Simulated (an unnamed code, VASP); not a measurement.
TlTe: results and run times by method

The system is a crystal of composition TlTe. A run at the r²SCAN level (2 atoms, 6×6×6 k mesh) needed 82 s in VASP, with 1 MPI rank on an AMD EPYC 7R13 (Zen 3).

Starting cell: 2 atoms, space group Fm-3m, edges of 4.520 Å, angles of 60°, 32.65 Å³ per atom. Relaxation of cell and atoms, run with the unnamed code. Settings: plane waves to 420 eV with PAW; a 16×16×16 k mesh; no spin polarisation; PBE. Result: relaxed volume 33.55 Å³/atom, no gap.

Another cell: 2 atoms, space group Fm-3m, edges of 4.453 Å, angles of 60°, 31.21 Å³ per atom. Single point, run with VASP 6.6.1. Settings: plane waves to 550 eV with PAW (Te, Tl_d); a 6×6×6 k mesh; no spin polarisation. r²SCAN took 82 s with 1 MPI rank on an AMD EPYC 7R13 (Zen 3). Result: no gap, pressure 2.0 GPa.

The time of r²SCAN includes a first step with PBE, which took 18 s. A busy host probably lengthened the run of r²SCAN.

Each step of the r²SCAN run was launched with:
    mpirun -np 1 vasp_std > vasp.out

Each time is the wall time of a single run on a shared host, where other jobs can slow it. The unnamed code was a development build of December 2026. The results hold for the settings shown, and need not be converged.
